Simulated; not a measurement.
The cost of calculations on PbH2O2

PbH2O2 has 5 atoms, and is taken here as neutral and with spin multiplicity 1. A run at the CCSD(T)/def2-TZVPP level (140 basis functions) needed 13 s, on 4 threads of an Arm Neoverse V1, building on an earlier run.

Neighbour distances: Pb–O 2.07 to 2.09 Å, O–H 0.96 Å. Single points, computed with an electronic-structure code. Settings: no search from other starts; core potential; started from an earlier run. Each run used 4 threads of an Arm Neoverse V1.

Method        Basis                       Energy (hartree)  Correlation energy (hartree)  HOMO–LUMO gap (eV)  Wall time  Notes
LDA           def2-TZVP (124 functions)   −343.30079        –                             3.72                0.45 s
revPBE-D4     def2-TZVP (124 functions)   −344.68301        –                             3.74                0.70 s
B97M-V        def2-TZVP (124 functions)   −344.58951        –                             3.93                2.4 s
r²SCAN-D4     def2-TZVP (124 functions)   −344.65743        –                             4.15                1.4 s
BHLYP-D4      def2-TZVP (124 functions)   −344.43773        –                             7.39                0.85 s
CAM-B3LYP-D4  def2-TZVP (124 functions)   −344.56185        –                             7.78                1.0 s
r²SCANh-D4    def2-TZVP (124 functions)   −344.62031        –                             4.87                1.5 s
B2PLYP        def2-TZVP (124 functions)   −344.31590        –                             –                   1.5 s      6 frozen orbitals
MP2           def2-TZVP (124 functions)   −343.70896        −0.88848                      –                   0.75 s     6 frozen orbitals
RPA@PBE       def2-TZVP (124 functions)   −344.00375        −1.23715                      –                   1.4 s      6 frozen orbitals
CCSD(T)       def2-TZVPP (140 functions)  −343.71852        −0.89480                      –                   13 s       6 frozen orbitals

No ratio to LDA/def2-TZVP is drawn for the higher levels, because of different settings or a start from an earlier run.

The CCSD(T)/def2-TZVPP run was launched with:
    dft run in.yaml --threads 4 --pin off --events-out ev --progress --plain --max-ram 3916MiB

Each time is the wall time of a single run on a shared host, where other jobs can slow it. The times of the program are those of a development build of December 2026. Results belong to these settings; their convergence is not shown here.
